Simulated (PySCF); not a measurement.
# C3H6NSi at 2 levels of theory: results, times and hardware

C3H6NSi (SMILES C#C[CH]N[SiH3]) has 11 atoms, and is taken here as neutral and with spin multiplicity 2. A run at the M06-2X/def2-TZVP level (197 basis functions) needed 33 s in PySCF, on 1 thread of an Arm Neoverse V2.

Neighbour distances include: Si–N 1.76 Å, C–N 1.38 Å, C–C 1.23 to 1.38 Å, Si–H 1.49 Å. Single points, computed with PySCF 2.14.0 (with in-house routines). Settings: unrestricted; density fitting. Each one ran with 1 thread of an Arm Neoverse V2.

| Method | Basis | Energy (hartree) | Dipole (D) | Wall time |
| --- | --- | --- | --- | --- |
| BHandHLYP | ma-def2-SVP (124 functions) | −461.75561 | 1.36 | 7.0 s |
| M06-2X | def2-TZVP (197 functions) | −462.04944 | 1.55 | 33 s |

No ratio is drawn from the two times, since the runs differ in settings.

Each time is the wall time of a single run on a shared host, where other jobs can slow it. Results belong to these settings; their convergence is not shown here.
